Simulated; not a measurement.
# Timings for AlH3SO: PBE, CCSD(T) and more

AlH3SO has 6 atoms, and is taken here as neutral and with spin multiplicity 1. A run at the CCSD(T)/def2-TZVPP level (157 basis functions) finished in 9.0 s, on 2 threads of an Intel Xeon Platinum 8375C (Ice Lake).

Neighbour distances: Al–O 1.70 Å, S–H 1.34 Å, O–H 0.95 Å. No bond of normal length joins AlHO and H2S, which come within 3.40 Å. Single points, computed with an electronic-structure code. Each run used 2 threads of an Intel Xeon Platinum 8375C (Ice Lake).

| Method | Basis | Energy (hartree) | Correlation energy (hartree) | HOMO–LUMO gap (eV) | Wall time | Notes |
| --- | --- | --- | --- | --- | --- | --- |
| BLYP-D4 | def2-TZVPP (157 functions) | −717.74443 | – | – | 1.0 s |  |
| PBE-D4 | def2-TZVPP (157 functions) | −717.35469 | – | – | 0.95 s |  |
| B97M-V | def2-TZVPP (157 functions) | −717.55554 | – | – | 3.9 s |  |
| r²SCAN-D4 | def2-TZVPP (157 functions) | −717.64376 | – | – | 1.9 s |  |
| HF | STO-3G (26 functions) | −707.71855 | – | – | 0.25 s |  |
| B3LYP-D4 | def2-TZVPP (157 functions) | −717.79502 | – | – | 1.4 s |  |
| PBE0-D4 | def2-TZVPP (157 functions) | −717.40663 | – | 5.40 | 1.2 s |  |
| ωB97M-V | def2-TZVPP (157 functions) | −717.67923 | – | – | 3.5 s |  |
| B2PLYP | def2-TZVPP (157 functions) | −717.45030 | – | – | 2.3 s | 11 frozen orbitals |
| MP2 | def2-QZVPP (287 functions) | −716.71402 | −0.53823 | – | 6.5 s | 11 frozen orbitals |
| RPA@PBE | def2-TZVPP (157 functions) | −716.95046 | −0.83322 | – | 2.3 s | 11 frozen orbitals |
| CCSD(T) | def2-TZVPP (157 functions) | −716.70518 | −0.55147 | – | 9.0 s | 11 frozen orbitals |

With matching settings and hardware, B2PLYP/def2-TZVPP took about 2.3 times as long as BLYP-D4/def2-TZVPP, RPA@PBE/def2-TZVPP about 2.3 times and CCSD(T)/def2-TZVPP about 9.0 times. No ratio to BLYP-D4/def2-TZVPP is drawn for MP2/def2-QZVPP, since the runs differ in settings.

The CCSD(T)/def2-TZVPP run was launched with `dft run in.yaml --threads 2 --pin off --events-out ev --progress --plain --max-ram 4352MiB`.

Times are wall-clock times, each measured once on a shared host, where other jobs can slow it. The program was a development build of December 2026, and later builds may differ in speed. Unless noted, its times include a search for a lower state from other starts. Results belong to these settings; their convergence is not shown here.
